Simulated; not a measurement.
# Timings for HfH3O3I: BLYP, CCSD(T) and more

HfH3O3I (SMILES [OH][Hf]([OH])([OH])[I]) has 8 atoms, and is taken here as neutral and with spin multiplicity 1. A run at the CCSD(T)/def2-TZVPP level (241 basis functions) took 5.5 min, on 4 threads of an Arm Neoverse V2. Every run below took under ten minutes.

Neighbour distances: Hf–I 2.76 Å, Hf–O 1.91 Å, O–H 0.95 Å. Single points, computed with an electronic-structure code. Settings: core potential. Each one ran with 4 threads of an Arm Neoverse V2.

| Method | Basis | Energy (hartree) | Correlation energy (hartree) | HOMO–LUMO gap (eV) | Dipole (D) | Wall time | Notes |
| --- | --- | --- | --- | --- | --- | --- | --- |
| BLYP-D4 | def2-TZVPP (241 functions) | −573.50411 | – | 4.98 | – | 2.1 s |  |
| revPBE-D4 | def2-TZVPP (241 functions) | −573.62467 | – | 5.20 | – | 2.0 s |  |
| B97M-V | def2-TZVPP (241 functions) | −573.52003 | – | 5.59 | – | 9.5 s |  |
| r²SCAN-D4 | def2-TZVPP (241 functions) | −573.63530 | – | 5.78 | 4.05 | 5.5 s | also forces |
| CAM-B3LYP-D4 | def2-TZVPP (241 functions) | −573.50202 | – | 8.90 | – | 3.3 s |  |
| HSE06-D4 | def2-TZVPP (241 functions) | −573.35039 | – | 6.29 | – | 3.2 s |  |
| PBE0-D4 | def2-TZVPP (241 functions) | −573.36347 | – | 7.03 | – | 2.8 s |  |
| PBE-QIDH | def2-TZVPP (241 functions) | −573.10124 | – | – | – | 6.0 s | 7 frozen orbitals |
| MP2 | def2-QZVPP (424 functions) | −572.71610 | −1.82099 | – | – | 13 s | 7 frozen orbitals |
| RPA@PBE | def2-TZVPP (241 functions) | −572.97350 | −2.16654 | – | – | 6.5 s | 7 frozen orbitals |
| CCSD(T) | def2-TZVPP (241 functions) | −572.44054 | −1.55801 | – | – | 5.5 min | 7 frozen orbitals |

At the same numerical settings on the same kind of machine, PBE-QIDH/def2-TZVPP took about 2.9 times as long as BLYP-D4/def2-TZVPP, RPA@PBE/def2-TZVPP about 3.1 times and CCSD(T)/def2-TZVPP about 160 times. No ratio to BLYP-D4/def2-TZVPP is drawn for r²SCAN-D4/def2-TZVPP or MP2/def2-QZVPP, since the runs differ in settings.

The CCSD(T)/def2-TZVPP run was launched with `dft run in.yaml --threads 4 --pin off --events-out ev --progress --plain --max-ram 10444MiB`.

Times are wall-clock times, each measured once on a host shared with other jobs, which makes it rough. The times of the program are those of a development build of December 2026. Unless noted, its times include a search for a lower state from other starts. Results belong to these settings; their convergence is not shown here.
